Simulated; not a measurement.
# SiPH7O2: results and run times by method

SiPH7O2 has 11 atoms, and is taken here as neutral and with spin multiplicity 1. A run at the CCSD(T)/def2-TZVPP level (244 basis functions) finished in 83 s, on 4 threads of a virtual AMD Turin. Every run below took under five minutes.

Neighbour distances: Si–O 1.64 to 1.65 Å, P–H 1.42 Å, Si–H 1.48 Å, O–H 0.96 to 0.97 Å. No bond of normal length joins SiH4O2 and PH3, which come within 2.62 Å. The geometry need not be a minimum. Single points, run with an electronic-structure code. Each one ran with 4 threads of a virtual AMD Turin.

| Method | Basis | Energy (hartree) | Correlation energy (hartree) | HOMO–LUMO gap (eV) | Wall time | Notes |
| --- | --- | --- | --- | --- | --- | --- |
| BLYP-D4 | def2-TZVPP (244 functions) | −785.65157 | – | – | 1.9 s |  |
| PBE-D4 | def2-TZVPP (244 functions) | −785.19901 | – | – | 1.8 s |  |
| B97M-V | def2-TZVPP (244 functions) | −785.46772 | – | – | 5.5 s |  |
| r²SCAN-D4 | def2-TZVPP (244 functions) | −785.54856 | – | – | 2.8 s |  |
| HF | STO-3G (35 functions) | −774.26439 | – | – | 0.25 s |  |
| B3LYP-D4 | def2-TZVPP (244 functions) | −785.73948 | – | – | 2.5 s |  |
| PBE0-D4 | def2-TZVPP (244 functions) | −785.26223 | – | 8.50 | 3.0 s |  |
| ωB97M-V | def2-TZVPP (244 functions) | −785.57276 | – | – | 6.5 s |  |
| B2PLYP | def2-TZVPP (244 functions) | −785.33300 | – | – | 4.5 s | 12 frozen orbitals |
| MP2 | def2-QZVPP (464 functions) | −784.53302 | −0.84788 | – | 16 s | 12 frozen orbitals |
| RPA@PBE | def2-TZVPP (244 functions) | −784.91541 | −1.31507 | – | 4.4 s | 12 frozen orbitals |
| CCSD(T) | def2-TZVPP (244 functions) | −784.51812 | −0.86024 | – | 83 s | 12 frozen orbitals |

On like hardware and at like settings, B2PLYP/def2-TZVPP took about 2.5 times as long as PBE-D4/def2-TZVPP, RPA@PBE/def2-TZVPP about 2.4 times and CCSD(T)/def2-TZVPP about 46 times. No ratio to PBE-D4/def2-TZVPP is drawn for MP2/def2-QZVPP, since the runs differ in settings.

The CCSD(T)/def2-TZVPP run was launched with `dft run in.yaml --threads 4 --pin off --events-out ev --progress --plain --max-ram 9574MiB`.

Times are wall-clock times, each measured once on a shared host, where other jobs can slow it. The program was a development build of December 2026, and later builds may differ in speed. Unless noted, its times include a search for a lower state from other starts. Results belong to these settings; their convergence is not shown here.
